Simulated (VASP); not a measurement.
# How long does r²SCAN take for SmSb?

The system is a crystal of composition SmSb. A run at the r²SCAN level (2 atoms, 8×8×8 k mesh) needed 16 min in VASP, with 1 MPI rank on an Intel Xeon.

Cell: 2 atoms, space group F-43m, edges of 5.103 Å, angles of 60°, 46.99 Å³ per atom. Single points with populations, run with VASP 6.6.1. Settings: spin-polarised. Each run used 1 MPI rank on an Intel Xeon.

| Method | Basis | k mesh | Gap (eV) | Pressure (GPa) | Net moment (μB) | Wall time | Notes |
| --- | --- | --- | --- | --- | --- | --- | --- |
| PBE | PAW (Sb, Sm), 600 eV | 6×6×6 | none | 0.1 | 5.00 | 3.0 min | also fields on a grid |
| r²SCAN | PAW (Sb, Sm), 800 eV | 8×8×8 | none | −0.4 | 5.00 | 16 min |  |

No cost ratio is given, since the runs differ in settings. The time of r²SCAN includes a first step with PBE, which took 6.0 min.

Each step of the r²SCAN run was launched with `mpirun -np 1 vasp_std > vasp.out`.

Each time is the wall time of a single run on a host shared with other jobs, which makes it rough. Some runs may not have reached the lowest state. The results hold for the settings shown, and need not be converged.
